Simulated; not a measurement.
# CH4Na2Si at 3 levels of theory: results, times and hardware

CH4Na2Si (SMILES C[SiH]([Na])[Na]) has 8 atoms, and is taken here as neutral and with spin multiplicity 1. A run at the CCSD(T)/def2-TZVP level (156 basis functions) finished in 88 s, on 2 threads of an Intel Xeon at 2.5 GHz (Skylake/Cascade Lake). Every run below took under five minutes.

Neighbour distances: Na–Si 2.77 Å, Si–C 1.94 Å, Si–H 1.53 Å, C–H 1.10 Å. Single points, run with an electronic-structure code. Each run used 2 threads of an Intel Xeon at 2.5 GHz (Skylake/Cascade Lake).

| Method | Basis | Energy (hartree) | Correlation energy (hartree) | HOMO–LUMO gap (eV) | Dipole (D) | Wall time | Notes |
| --- | --- | --- | --- | --- | --- | --- | --- |
| PBE0 | def2-TZVPD (186 functions) | −654.21366 | – | 2.11 | 5.03 | 14 s | also forces |
| CCSD(T) | def2-TZVP (156 functions) | −653.53155 | −0.71595 | – | – | 88 s | 8 frozen orbitals |

No cost ratio is given, since the runs differ in settings.

Another geometry was used too. Neighbour distances: Na–Si 2.82 Å, Si–C 1.92 Å, Si–H 1.52 Å, C–H 1.09 Å. Single point, run with an electronic-structure code. Settings: def2-SVP (82 functions); no search from other starts. r²SCAN-D4 took 12 s on 2 threads of an Intel Xeon at 2.5 GHz (Skylake/Cascade Lake). Result: energy −654.20586 hartree.

A busy host probably lengthened the run of r²SCAN-D4.

The CCSD(T)/def2-TZVP run was launched with `dft run input.yaml --threads 2 --pin off --max-ram 4350MiB --events-out events.jsonl --progress --plain --runs-dir runs`.

Times are wall-clock times, each measured once on a shared host, where other jobs can slow it. The program was a development build of December 2026, and later builds may differ in speed. Unless noted, its times include a search for a lower state from other starts. Results belong to these settings; their convergence is not shown here.
